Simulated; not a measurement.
# How long does CCSD(T) take for C4H12OSi?

C4H12OSi (SMILES COCCC[SiH3]) has 18 atoms, and is taken here as neutral and with spin multiplicity 1. A run at the CCSD(T)/def2-SVP level (148 basis functions) finished in 2.0 min, on 2 threads of an AMD EPYC (Zen 3). Every run below took under five minutes.

Neighbour distances include: Si–C 1.90 Å, C–O 1.39 to 1.40 Å, C–C 1.51 to 1.53 Å, Si–H 1.49 to 1.50 Å. Single points, run with an electronic-structure code. Each one ran with 2 threads of an AMD EPYC (Zen 3).

| Method | Basis | Energy (hartree) | Correlation energy (hartree) | Wall time | Notes |
| --- | --- | --- | --- | --- | --- |
| MP2 | def2-TZVPP (365 functions) | −523.40600 | −1.07063 | 46 s | 10 frozen orbitals |
| CCSD(T) | def2-SVP (148 functions) | −522.94505 | −0.97218 | 2.0 min | 10 frozen orbitals |

No cost ratio is given, since the runs differ in settings.

Another geometry was used too. Neighbour distances include: Si–C 1.90 Å, C–O 1.40 to 1.41 Å, C–C 1.52 to 1.53 Å, Si–H 1.46 to 1.47 Å. Single point, run with an electronic-structure code. Settings: def2-SVP (148 functions); no search from other starts. r²SCAN-D4 took 8.1 s on 2 threads of an AMD EPYC (Zen 3). Result: energy −523.90869 hartree, HOMO–LUMO gap 6.88 eV.

The CCSD(T)/def2-SVP run was launched with `dft run input.yaml --threads 2 --pin off --max-ram 5220MiB --events-out events.jsonl --progress --plain --runs-dir runs`.

Each time is the wall time of a single run on a shared host, where other jobs can slow it. The times of the program are those of a development build of December 2026. Unless noted, its times include a search for a lower state from other starts. Results belong to these settings; their convergence is not shown here.
